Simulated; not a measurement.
# What HF and r²SCAN cost for CO2Te

CO2Te (SMILES [O-][Te+2]1=[C-]O1) has 4 atoms, and is taken here as neutral and with spin multiplicity 1. A run at the r²SCAN-D4/def2-SVP level (68 basis functions) took 2.5 s, on 1 thread of an Intel Xeon at 2.5 GHz (Skylake/Cascade Lake). Every run below took under ten seconds.

Neighbour distances: Te–O 1.78 to 2.26 Å, C–Te 2.26 Å, C–O 1.18 Å. Single points, computed with an electronic-structure code. Each one ran with 1 thread of an Intel Xeon at 2.5 GHz (Skylake/Cascade Lake).
- r²SCAN-D4 (def2-SVP, 68 functions; no search from other starts; core potential): 2.5 s; energy −456.28181 hartree
- HF (STO-3G, 42 functions): 1.4 s; energy −6731.95919 hartree

No cost ratio is given, since the runs differ in settings.

The r²SCAN-D4/def2-SVP run was launched with `dft run input.yaml --threads 1 --pin off --max-ram 2610MiB --events-out events.jsonl --progress --plain --runs-dir runs`.

Each time is the wall time of a single run on a host shared with other jobs, which makes it rough. The program was a development build of December 2026, and later builds may differ in speed. Unless noted, its times include a search for a lower state from other starts. Results belong to these settings; their convergence is not shown here.
